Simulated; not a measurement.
# BSiH6O2Cl: results and run times by method

BSiH6O2Cl has 11 atoms, and is taken here as neutral and with spin multiplicity 1. A run at the CCSD(T)/def2-TZVPP level (261 basis functions) took 72 s, on 8 threads of an Intel Xeon Platinum 8488C (Sapphire Rapids). Every run below took under five minutes.

Neighbour distances include: B–Si 2.04 Å, B–O 1.36 to 1.37 Å, Cl–H 1.30 Å, Si–H 1.49 Å. No bond of normal length joins BSiH5O2 and HCl, which come within 1.85 Å. The geometry need not be a minimum. Single points, computed with an electronic-structure code. Each one ran with 8 threads of an Intel Xeon Platinum 8488C (Sapphire Rapids).

| Method | Basis | Energy (hartree) | Correlation energy (hartree) | HOMO–LUMO gap (eV) | Wall time | Notes |
| --- | --- | --- | --- | --- | --- | --- |
| LDA | def2-TZVPP (261 functions) | −924.75907 | – | – | 0.90 s |  |
| PBE-D4 | def2-TZVPP (261 functions) | −928.26354 | – | – | 1.3 s |  |
| B97M-V | def2-TZVPP (261 functions) | −928.57495 | – | – | 3.9 s |  |
| r²SCAN-D4 | def2-TZVPP (261 functions) | −928.65563 | – | – | 2.0 s |  |
| HF | STO-3G (39 functions) | −915.80988 | – | – | 0.15 s |  |
| B3LYP-D4 | def2-TZVPP (261 functions) | −928.86511 | – | – | 1.7 s |  |
| PBE0-D4 | def2-TZVPP (261 functions) | −928.33683 | – | 8.10 | 1.9 s |  |
| ωB97M-V | def2-TZVPP (261 functions) | −928.69096 | – | – | 4.0 s |  |
| B2PLYP | def2-TZVPP (261 functions) | −928.42894 | – | – | 3.0 s | 13 frozen orbitals |
| MP2 | def2-QZVPP (491 functions) | −927.56523 | −0.99037 | – | 13 s | 13 frozen orbitals |
| RPA@PBE | def2-TZVPP (261 functions) | −927.99158 | −1.51033 | – | 3.2 s | 13 frozen orbitals |
| CCSD(T) | def2-TZVPP (261 functions) | −927.54657 | −1.00201 | – | 72 s | 13 frozen orbitals |

On like hardware and at like settings, B2PLYP/def2-TZVPP took about 2.3 times as long as PBE-D4/def2-TZVPP, RPA@PBE/def2-TZVPP about 2.4 times and CCSD(T)/def2-TZVPP about 55 times. No ratio to PBE-D4/def2-TZVPP is drawn for MP2/def2-QZVPP, since the runs differ in settings.

The CCSD(T)/def2-TZVPP run was launched with `dft run in.yaml --threads 8 --pin off --events-out ev --progress --plain --max-ram 19148MiB`.

Each time is the wall time of a single run on a shared host, where other jobs can slow it. The program was a development build of December 2026, and later builds may differ in speed. Unless noted, its times include a search for a lower state from other starts. Results belong to these settings; their convergence is not shown here.
